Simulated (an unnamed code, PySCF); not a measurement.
# The cost of calculations on C4H7FO2

C4H7FO2 (SMILES FCC1OCCO1) has 14 atoms, and is taken here as neutral and with spin multiplicity 1.

Neighbour distances: C–F 1.37 Å, C–O 1.40 to 1.42 Å, C–C 1.53 to 1.54 Å, C–H 1.09 to 1.10 Å. Single points, run with the unnamed code. Hardware for each run: 4 threads of an Arm Neoverse V1.
- r²SCAN-D4 (def2-SVP, 133 functions; no search from other starts): 1.7 s; energy −406.37447 hartree
- HF (STO-3G, 42 functions): 0.16 s; energy −399.43486 hartree

No cost ratio is given, since the runs differ in settings.

Another geometry was used too. Neighbour distances: C–F 1.37 Å, C–O 1.39 to 1.42 Å, C–C 1.54 to 1.56 Å, C–H 1.09 to 1.10 Å. NMR calculation, run with PySCF 2.14.0 (with in-house routines). Settings: pcSseg-1 (154 functions); density fitting; PBE0. Result: mean C shielding 103.3 ppm, mean H shielding 27.17 ppm, HOMO–LUMO gap 8.89 eV.

The r²SCAN-D4/def2-SVP run was launched with `dft run input.yaml --threads 4 --pin off --max-ram 7830MiB --events-out events.jsonl --progress --plain --runs-dir runs`.

Times are wall-clock times, each measured once on a shared host, where other jobs can slow it. The times of the unnamed code are those of a development build of December 2026. Unless noted, its times include a search for a lower state from other starts. Results belong to these settings; their convergence is not shown here.
